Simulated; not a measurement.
# Timings for Fe3PdC: PBE and r²SCAN

The system is a crystal of composition Fe3PdC. A run at the r²SCAN level (5 atoms, 10×10×10 k mesh) finished in 25 s, on 1 thread of an Arm Neoverse V1.

Cell: 5 atoms, space group Pm-3m, edges of 3.855 Å, angles of 90°, 11.46 Å³ per atom. Single points with forces and stress, run with an electronic-structure code. Settings: a 10×10×10 k mesh; no spin polarisation. Each one ran with 1 thread of an Arm Neoverse V1.

| Method | Basis | Gap (eV) | Pressure (GPa) | Wall time |
| --- | --- | --- | --- | --- |
| PBE | PAW, 420 eV | none | −15.4 | 7.1 s |
| r²SCAN | PAW, 500 eV | none | −21.1 | 25 s |

No ratio is drawn from the two times, since the runs differ in settings.

The r²SCAN run was launched with `dft run input.yaml --threads 1 --pin off --max-ram 2560MiB --backend cpu --events-out ev --progress --plain --runs-dir out`.

Each time is the wall time of a single run on a host shared with other jobs, which makes it rough. The program was a development build of December 2026, and later builds may differ in speed. Results belong to these settings; their convergence is not shown here.
